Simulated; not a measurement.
# CH2FLiO at 2 levels of theory: results, times and hardware

CH2FLiO has 6 atoms, and is taken here as neutral and with spin multiplicity 1. A run at the r²SCAN-D4/def2-SVP level (61 basis functions) needed 0.93 s, on 2 threads of an Arm Neoverse V1. Every run below took under ten seconds.

Neighbour distances include: C–F 1.33 Å, C–O 1.17 Å, Li–O 1.93 Å, Li–C 2.33 Å. Single points, computed with an electronic-structure code. Hardware for each run: 2 threads of an Arm Neoverse V1.

| Method | Basis | Energy (hartree) | Wall time | Notes |
| --- | --- | --- | --- | --- |
| r²SCAN-D4 | def2-SVP (61 functions) | −221.56381 | 0.93 s | no search from other starts |
| HF | STO-3G (22 functions) | −217.73821 | 0.08 s |  |

No ratio is drawn from the two times, since the runs differ in settings.

The r²SCAN-D4/def2-SVP run was launched with `dft run input.yaml --threads 2 --pin off --max-ram 4350MiB --events-out events.jsonl --progress --plain --runs-dir runs`.

Each time is the wall time of a single run on a host shared with other jobs, which makes it rough. The program was a development build of December 2026, and later builds may differ in speed. Unless noted, its times include a search for a lower state from other starts. The results hold for the settings shown, and need not be converged.
